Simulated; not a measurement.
# The cost of calculations on GaSnSiH2

GaSnSiH2 has 5 atoms, and is taken here with a charge of −1 and with spin multiplicity 3, which need not be its ground state. A run at the r²SCAN-D4/def2-SVPD level (110 basis functions) took 7.5 s, on 2 threads of an Intel Xeon Platinum 8488C (Sapphire Rapids). Every run below took under a minute.

Neighbour distances: Ga–Sn 2.91 Å, Sn–Si 2.52 Å, Si–H 1.53 Å. No bond of normal length joins GaSnSiH and H, which come within 2.20 Å. Single points, run with an electronic-structure code. Settings: unrestricted. Each run used 2 threads of an Intel Xeon Platinum 8488C (Sapphire Rapids).
- r²SCAN-D4 (def2-SVPD, 110 functions; no search from other starts; core potential): 7.5 s; energy −2429.51913 hartree
- HF (STO-3G, 56 functions): 41 s; energy −8150.77622 hartree

No cost ratio is given, since the runs differ in settings. ⟨S²⟩ of the unrestricted determinant reaches 3.10, against 2.00 for a pure spin state.

The r²SCAN-D4/def2-SVPD run was launched with `dft run input.yaml --threads 2 --pin off --max-ram 4350MiB --events-out events.jsonl --progress --plain --runs-dir runs`.

Times are wall-clock times, each measured once on a host shared with other jobs, which makes it rough. The program was a development build of December 2026, and later builds may differ in speed. Unless noted, its times include a search for a lower state from other starts. Results belong to these settings; their convergence is not shown here.
